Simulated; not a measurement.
# The cost of calculations on Mn3GeC

The system is a crystal of composition Mn3GeC. A run at the r²SCAN level (10 atoms, 6×6×6 k mesh) took 14 s, on 4 threads of an Arm Neoverse V1. Every run below took under a minute.

Cell: 10 atoms, space group I4/mcm, edges of 5.545 Å, angles of 122°, 122° and 86.6°, 11.68 Å³ per atom. Single points with forces and stress, computed with an electronic-structure code. Settings: a 6×6×6 k mesh; no spin polarisation. Each run used 4 threads of an Arm Neoverse V1.

| Method | Basis | Gap (eV) | Pressure (GPa) | Largest force (eV/Å) | Wall time |
| --- | --- | --- | --- | --- | --- |
| PBE | PAW (an earlier set), 420 eV | none | −17.6 | 0.556 | 5.9 s |
| r²SCAN | PAW (an earlier set), 500 eV | none | −22.5 | 0.683 | 14 s |

No cost ratio is given, since the runs differ in settings. The forces show that the atoms are well away from equilibrium.

The r²SCAN run was launched with `dft run input.yaml --threads 4 --pin off --max-ram 10240MiB --backend cpu --events-out ev --progress --plain --runs-dir out`.

Each time is the wall time of a single run on a shared host, where other jobs can slow it. The program was a development build of December 2026, and later builds may differ in speed. The results hold for the settings shown, and need not be converged.
